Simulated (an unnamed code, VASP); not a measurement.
# What r²SCAN cost for KCaF3

The system is a crystal of composition KCaF3. A relaxation of cell and atoms at the r²SCAN+rVV10 level (10 atoms, 6×6×6 k mesh) took 86 s in the unnamed code, on 4 threads of an Arm Neoverse V1.

Starting cell: 10 atoms, space group R-3, edges of 6.622 Å, angles of 54.4°, 17.86 Å³ per atom. Relaxation of cell and atoms, computed with the unnamed code. Settings: plane waves to 500 eV with PAW; a 6×6×6 k mesh; no spin polarisation. r²SCAN+rVV10 took 86 s on 4 threads of an Arm Neoverse V1. Result: relaxed volume 17.67 Å³/atom, gap 7.18 eV.

The cell is the same as at the start above. Single point with forces, stress and fields on a grid, computed with VASP 6.6.1. Settings: plane waves to 600 eV with PAW (Ca_sv, F, K_sv); a 4×4×4 k mesh; no spin polarisation; PBEsol with 1 MPI rank on an Intel Xeon. Result: gap 6.56 eV, pressure 0.1 GPa, largest force 0.034 eV/Å.

The r²SCAN+rVV10 run was launched with `dft run input.yaml --threads 4 --pin off --max-ram 4608MiB --backend cpu --events-out ev --progress --plain --runs-dir out`.

Each time is the wall time of a single run on a host shared with other jobs, which makes it rough. The unnamed code was a development build of December 2026, and later builds may differ in speed. Gaps are read on the k mesh, which can miss the band edges. The results hold for the settings shown, and need not be converged.
